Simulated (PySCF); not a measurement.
What BHandHLYP and PBE0 cost for C6H9

C6H9 (SMILES [C]1=CCCCC1) has 15 atoms, and is taken here as neutral and with spin multiplicity 2. A run at the PBE0-D3(BJ)/def2-TZVP level (240 basis functions) took 30 s in PySCF, on 1 thread of an Intel Xeon at 2.6 GHz. Every run below took under a minute.

Neighbour distances: C–C 1.32 to 1.54 Å, C–H 1.10 to 1.11 Å. Single points, computed with PySCF 2.14.0 (with in-house routines). Settings: def2-TZVP (240 functions); unrestricted; density fitting. Each one ran with 1 thread of an Intel Xeon at 2.6 GHz.

Method       Energy (hartree)  Dipole (D)  Wall time
BHandHLYP    −233.89730        1.23        26 s
PBE0-D3(BJ)  −233.77094        1.29        30 s

Each time is the wall time of a single run on a shared host, where other jobs can slow it. The results hold for the settings shown, and need not be converged.
